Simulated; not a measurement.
# Timings for GaBSnH2Se: r²SCAN and PBE0

GaBSnH2Se (SMILES [Ga-2]#[Se+4]1=[Sn-][BH2-]1) has 6 atoms, and is taken here as neutral and with spin multiplicity 3, which need not be its ground state. A run at the PBE0/def2-TZVPD level (222 basis functions) needed 23 s, on 2 threads of an Arm Neoverse V1. Every run below took under a minute.

Neighbour distances include: Sn–Se 2.65 Å, Ga–Se 2.57 Å, B–Sn 2.28 Å, B–Se 2.19 Å. Single point, computed with an electronic-structure code. Settings: def2-TZVPD (222 functions); unrestricted; core potential. PBE0 took 23 s on 2 threads of an Arm Neoverse V1. Result: energy −4566.22250 hartree.

Another geometry was used too. Neighbour distances include: Sn–Se 2.53 Å, Ga–Se 2.65 Å, B–Sn 2.25 Å, B–Se 2.53 Å. Single point, run with an electronic-structure code. Settings: def2-SVP (114 functions); unrestricted; no search from other starts; core potential. r²SCAN-D4 took 7.2 s on 2 threads of an Arm Neoverse V1. Result: energy −4566.23790 hartree.

The PBE0/def2-TZVPD run was launched with `dft run input.yaml --threads 2 --pin off --max-ram 4350MiB --events-out events.jsonl --progress --plain --runs-dir runs`.

Each time is the wall time of a single run on a host shared with other jobs, which makes it rough. The times of the program are those of a development build of December 2026. Unless noted, its times include a search for a lower state from other starts. The results hold for the settings shown, and need not be converged.
